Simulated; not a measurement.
# The cost of calculations on Sc7CBr12

The system is a crystal of composition Sc7CBr12. A run at the r²SCAN level (20 atoms, 5×5×5 k mesh) finished in 7.4 min, on 1 thread of an Arm Neoverse V2.

Cell: 20 atoms, space group R3, edges of 8.531 Å, angles of 107.6°, 25.38 Å³ per atom. Single points with forces, stress, populations, fields on a grid and field gradients, computed with an electronic-structure code. Settings: no spin polarisation. Hardware for each run: 1 thread of an Arm Neoverse V2.
- PBE (plane waves to 420 eV with PAW; 4×4×4 mesh): 2.1 min; no gap, pressure 0.4 GPa, largest force 0.085 eV/Å
- r²SCAN (plane waves to 500 eV with PAW; 5×5×5 mesh): 7.4 min; no gap, pressure −0.4 GPa, largest force 0.108 eV/Å

No ratio is drawn from the two times, since the runs differ in settings.

The r²SCAN run was launched with `dft run input.yaml --threads 1 --pin off --max-ram 2560MiB --backend cpu --events-out ev --progress --plain --runs-dir out`.

Times are wall-clock times, each measured once on a host shared with other jobs, which makes it rough. The times of the program are those of a development build of December 2026. Results belong to these settings; their convergence is not shown here.
